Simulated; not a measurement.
# Timings for CHClF2Si: r²SCAN, MP2 and more

CHClF2Si (SMILES FC=[Si](F)Cl) has 6 atoms, and is taken here as neutral and with spin multiplicity 1. A run at the MP2/def2-TZVPP level (191 basis functions) needed 4.5 s, on 1 thread of an Arm Neoverse V2. Every run below took under a minute.

Neighbour distances include: Si–Cl 2.02 Å, Si–F 1.61 Å, Si–C 1.70 Å, C–F 1.34 Å. Single points, run with an electronic-structure code. Each one ran with 1 thread of an Arm Neoverse V2.
- PBE0 (def2-TZVPD, 215 functions; also forces): 10 s; energy −987.73496 hartree, HOMO–LUMO gap 4.95 eV, dipole 1.60 D
- MP2 (def2-TZVPP, 191 functions; 13 frozen orbitals): 4.5 s; energy −986.86027 hartree, correlation energy −0.95292 hartree
- CCSD(T) (def2-SVP, 83 functions; 13 frozen orbitals): 4.8 s; energy −986.10369 hartree, correlation energy −0.76753 hartree

No ratio to PBE0/def2-TZVPD is drawn for MP2/def2-TZVPP or CCSD(T)/def2-SVP, since the runs differ in settings.

Another geometry was used too. Neighbour distances include: Si–Cl 1.98 Å, Si–F 1.60 Å, Si–C 1.77 Å, C–F 1.37 Å. Single point, computed with an electronic-structure code. Settings: def2-SVP (83 functions); no search from other starts. r²SCAN-D4 took 1.7 s on 1 thread of an Arm Neoverse V2. Result: energy −987.51548 hartree.

The MP2/def2-TZVPP run was launched with `dft run input.yaml --threads 1 --pin off --max-ram 2610MiB --events-out events.jsonl --progress --plain --runs-dir runs`.

Each time is the wall time of a single run on a host shared with other jobs, which makes it rough. The times of the program are those of a development build of December 2026. Unless noted, its times include a search for a lower state from other starts. The results hold for the settings shown, and need not be converged.
